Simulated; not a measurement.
What HF and r²SCAN cost for C2H8LiNSi

C2H8LiNSi has 13 atoms, and is taken here as neutral and with spin multiplicity 1. A run at the r²SCAN-D4/def2-SVP level (109 basis functions) needed 3.0 s, on 2 threads of an Arm Neoverse V1.

Neighbour distances include: Si–N 1.79 Å, Li–Si 2.42 Å, C–N 1.43 Å, C–C 1.53 Å. Single points, computed with an electronic-structure code. Hardware for each run: 2 threads of an Arm Neoverse V1.

Method     Basis                     Energy (hartree)  Wall time  Notes
r²SCAN-D4  def2-SVP (109 functions)  −432.46604        3.0 s      no search from other starts
HF         STO-3G (37 functions)     −426.14638        0.20 s

No ratio is drawn from the two times, since the runs differ in settings.

The r²SCAN-D4/def2-SVP run was launched with:
    dft run input.yaml --threads 2 --pin off --max-ram 4350MiB --events-out events.jsonl --progress --plain --runs-dir runs

Times are wall-clock times, each measured once on a host shared with other jobs, which makes it rough. The times of the program are those of a development build of December 2026. Unless noted, its times include a search for a lower state from other starts. Results belong to these settings; their convergence is not shown here.
